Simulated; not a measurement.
# How long does CCSD(T) take for N2HO?

N2HO has 4 atoms, and is taken here with a charge of +1 and with spin multiplicity 1. A run at the CCSD(T)/def2-QZVPP level (201 basis functions) took 2.0 min, on 1 thread of an Arm Neoverse V1. Every run below took under five minutes.

Neighbour distances: N–O 1.23 Å, N–N 1.24 Å, N–H 1.04 Å. Single points, run with an electronic-structure code. Settings: def2-QZVPP (201 functions). Each one ran with 1 thread of an Arm Neoverse V1.

| Method | Energy (hartree) | Correlation energy (hartree) | Wall time | Notes |
| --- | --- | --- | --- | --- |
| BLYP | −184.82588 | – | 82 s | unrestricted |
| PBE | −184.65488 | – | 80 s | unrestricted |
| B97M-V | −184.79742 | – | 2.5 min | unrestricted |
| r²SCAN | −184.75508 | – | 97 s | unrestricted |
| HF | −183.93038 | – | 24 s | unrestricted |
| B3LYP | −184.83801 | – | 66 s | unrestricted |
| PBE0 | −184.64103 | – | 52 s | unrestricted |
| ωB97M-V | −184.78302 | – | 2.6 min | unrestricted |
| B2PLYP | −184.71801 | – | 82 s | 3 frozen orbitals; unrestricted |
| CCSD(T) | −184.51293 | −0.67980 | 2.0 min | 3 frozen orbitals |

No ratio to PBE is drawn for the higher levels, because of different settings or searches for a lower state. ⟨S²⟩ of the unrestricted determinant reaches 1.45, against 0.00 for a pure spin state.

The CCSD(T) run was launched with `dft run in.yaml --threads 1 --pin off --events-out ev --progress --plain --max-ram 2393MiB`.

Each time is the wall time of a single run on a shared host, where other jobs can slow it. The program was a development build of December 2026, and later builds may differ in speed. Unless noted, its times include a search for a lower state from other starts. The results hold for the settings shown, and need not be converged.
